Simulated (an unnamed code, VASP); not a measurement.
# Timings for K2BaH4: r²SCAN

The system is a crystal of composition K2BaH4. A relaxation of cell and atoms at the r²SCAN+rVV10 level (7 atoms, 4×6×4 k mesh) needed 48 min in VASP, with 1 MPI rank on an Intel Xeon.

Starting cell: 7 atoms, space group Cmmm, edges of 5.713, 4.532 and 5.707 Å, angles of 90°, 109.6° and 90°, 19.88 Å³ per atom. Relaxation of cell and atoms, computed with VASP 6.6.1. Settings: plane waves to 550 eV with PAW (Ba_sv, H, K_sv); a 4×6×4 k mesh; no spin polarisation. r²SCAN+rVV10 took 48 min with 1 MPI rank on an Intel Xeon. Result: relaxed volume 20.38 Å³/atom, gap 1.89 eV.

The time of r²SCAN+rVV10 includes a first relaxation with PBE, which took 12 min.

Starting cell: 7 atoms, space group P1, edges of 5.794, 4.567 and 5.696 Å, angles of 90.7°, 109.2° and 90.2°, 20.33 Å³ per atom. Relaxation of cell and atoms, run with the unnamed code. Further output: fields on a grid. Settings: plane waves to 420 eV with PAW; a 4×4×4 k mesh; no spin polarisation; PBEsol. Result: relaxed volume 19.87 Å³/atom, gap 1.48 eV.

Each step of the r²SCAN+rVV10 run was launched with `mpirun -np 1 vasp_std > vasp.out`.

Times are wall-clock times, each measured once on a shared host, where other jobs can slow it. Gaps are read on the k mesh, which can miss the band edges. Results belong to these settings; their convergence is not shown here.
